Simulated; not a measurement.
# CH7NSSi2 at 8 levels of theory: results, times and hardware

CH7NSSi2 (SMILES N[SiH]1[SiH2]CS1) has 12 atoms, and is taken here as neutral and with spin multiplicity 1. A run at the CCSD(T)/def2-TZVPP level (286 basis functions) finished in 3.1 min, on 4 threads of an Arm Neoverse V2.

Neighbour distances include: Si–S 2.17 Å, Si–Si 2.32 Å, C–S 1.84 Å, Si–N 1.70 Å. Single points, computed with an electronic-structure code. Hardware for each run: 4 threads of an Arm Neoverse V2.

| Method | Basis | Energy (hartree) | Correlation energy (hartree) | HOMO–LUMO gap (eV) | Dipole (D) | Wall time | Notes |
| --- | --- | --- | --- | --- | --- | --- | --- |
| PBE-D4 | def2-TZVPP (286 functions) | −1073.78652 | – | 4.16 | 1.24 | 2.8 s | also forces |
| r²SCAN-D4 | def2-TZVPP (286 functions) | −1074.23779 | – | 4.67 | 1.28 | 5.5 s | also forces |
| PBE0-D4 | def2-TZVPP (286 functions) | −1073.88669 | – | 6.11 | – | 3.7 s |  |
| ωB97M-V | def2-TZVPP (286 functions) | −1074.25799 | – | 9.86 | 1.34 | 14 s | also forces |
| ωB97X-V | def2-TZVPP (286 functions) | −1074.19046 | – | 10.33 | – | 9.5 s |  |
| B2PLYP | def2-TZVPP (286 functions) | −1073.91563 | – | – | – | 6.5 s | 17 frozen orbitals |
| MP2 | def2-QZVPP (534 functions) | −1072.80420 | −0.86085 | – | – | 25 s | 17 frozen orbitals |
| CCSD(T) | def2-TZVPP (286 functions) | −1072.80584 | −0.89621 | – | – | 3.1 min | 17 frozen orbitals |

At the same numerical settings on the same kind of machine, r²SCAN-D4/def2-TZVPP took about 2.0 times as long as PBE-D4/def2-TZVPP, and ωB97M-V/def2-TZVPP about 4.8 times. No ratio to PBE-D4/def2-TZVPP is drawn for the other higher levels, since the runs differ in settings.

The CCSD(T)/def2-TZVPP run was launched with `dft run in.yaml --threads 4 --pin off --events-out ev --progress --plain --max-ram 10444MiB`.

Each time is the wall time of a single run on a shared host, where other jobs can slow it. The program was a development build of December 2026, and later builds may differ in speed. Unless noted, its times include a search for a lower state from other starts. Results belong to these settings; their convergence is not shown here.
